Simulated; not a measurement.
# What PBE and r²SCAN cost for Li9Br9

Li9Br9 has 18 atoms, and is taken here as neutral and with spin multiplicity 1. A run at the r²SCAN-D4/def2-SVP level (369 basis functions) needed 51 s, on 4 threads of an Arm Neoverse V2, building on an earlier run. Every run below took under a minute.

Neighbour distances: Li–Br 2.41 to 2.75 Å, Li–Li 3.13 Å. Single points, run with an electronic-structure code. Settings: no search from other starts. Hardware for each run: 4 threads of an Arm Neoverse V2.
- PBE-D4 (def2-SVP, 369 functions; started from an earlier run; also forces): 20 s; energy −23229.77876 hartree, HOMO–LUMO gap 5.18 eV, dipole 3.77 D
- r²SCAN-D4 (def2-SVP, 369 functions; started from an earlier run; also forces): 51 s; energy −23233.38908 hartree, HOMO–LUMO gap 6.13 eV, dipole 3.99 D
- HF (6-31G, 324 functions): 37 s; energy −23216.76120 hartree, HOMO–LUMO gap 11.72 eV

No ratio to PBE-D4/def2-SVP is drawn for r²SCAN-D4/def2-SVP, because of a start from an earlier run.

The r²SCAN-D4/def2-SVP run was launched with `dft run in.yaml --threads 4 --pin off --events-out ev --progress --plain --max-ram 6963MiB`.

Times are wall-clock times, each measured once on a host shared with other jobs, which makes it rough. The program was a development build of December 2026, and later builds may differ in speed. Results belong to these settings; their convergence is not shown here.
